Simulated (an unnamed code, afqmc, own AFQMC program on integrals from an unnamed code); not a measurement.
# The cost of calculations on TiNH2F2

TiNH2F2 has 6 atoms, and is taken here as neutral and with spin multiplicity 4, which need not be its ground state.

Neighbour distances: Ti–F 1.80 Å, Ti–N 2.22 Å, N–H 1.03 Å. Single points, computed with the unnamed code. Settings: unrestricted.

| Method | Basis | Energy (hartree) | Correlation energy (hartree) | Wall time | Hardware | Notes |
| --- | --- | --- | --- | --- | --- | --- |
| PBE | def2-TZVP (150 functions) | −1104.80560 | – | 4.8 s | 2 threads, AMD EPYC 7R13 (Zen 3) |  |
| r²SCAN | def2-TZVP (150 functions) | −1105.14479 | – | 8.0 s | 2 threads, AMD EPYC 7R13 (Zen 3) |  |
| B3LYP | def2-TZVP (150 functions) | −1105.30435 | – | 6.5 s | 2 threads, AMD EPYC 7R13 (Zen 3) |  |
| PBE0 | def2-TZVP (150 functions) | −1104.82521 | – | 6.0 s | 2 threads, AMD EPYC 7R13 (Zen 3) |  |
| ωB97M-V | def2-TZVP (150 functions) | −1105.14775 | – | 37 s | 2 threads, AMD EPYC 7R13 (Zen 3) |  |
| B2PLYP | def2-TZVP (150 functions) | −1104.87979 | – | 13 s | 2 threads, AMD EPYC 7R13 (Zen 3) | 12 frozen orbitals |
| CCSD(T) | def2-TZVPP (185 functions) | −1103.96897 | −0.81806 | 16 s | 1 × NVIDIA H100 + 2 threads, AMD EPYC 7R13 (Zen 3) | 12 frozen orbitals |
| CCSD(T) | def2-QZVPP (324 functions) | −1104.06143 | −0.88349 | 60 s | 1 × NVIDIA H100 + 2 threads, AMD EPYC 7R13 (Zen 3) | 12 frozen orbitals |

No ratio to PBE/def2-TZVP is drawn for the higher levels, because of different hardware or settings or searches for a lower state.

The geometry is the same as above. Single point, computed with afqmc (an in-house AFQMC program). Settings: def2-TZVP (150 functions); unrestricted; 25 correlated electrons; integrals made beforehand; AFQMC/CISD (phaseless, with the CISD trial state; statistical error 0.75 millihartree). Result: energy −1103.95063 hartree.

Neighbour distances at the start: Ti–F 1.87 to 1.93 Å, Ti–N 2.00 Å, N–H 1.04 to 1.10 Å. Geometry optimisation, computed with the unnamed code. Settings: def2-SVP (83 functions); unrestricted. PBE0 took 56 s on one NVIDIA H100 GPU and 2 threads of an AMD EPYC 7R13 (Zen 3). Result: energy −1104.39266 hartree, dipole 6.23 D.

The AFQMC/CISD/def2-TZVP run was launched with `afqmc ham --method phaseless --trial cisd --walkers 400 --populations 10 --least-time 60 --time-step 0.005 --steps-per-block 50 --equilibration-blocks 40 --max-blocks 4000 --target-error 0.0003 --factor-cut 1e-05 --start spin_pure --seed 777 --release-times 0.24,0.48,0.8,1.2 --release-step 0.04 --release-every 5 --taylor-order 6`.

Each time is the wall time of a single run on a shared host, where other jobs can slow it. Other jobs may have used the GPU too. The unnamed code was a development build of December 2026, and later builds may differ in speed. Unless noted, its times include a search for a lower state from other starts. Results belong to these settings; their convergence is not shown here.
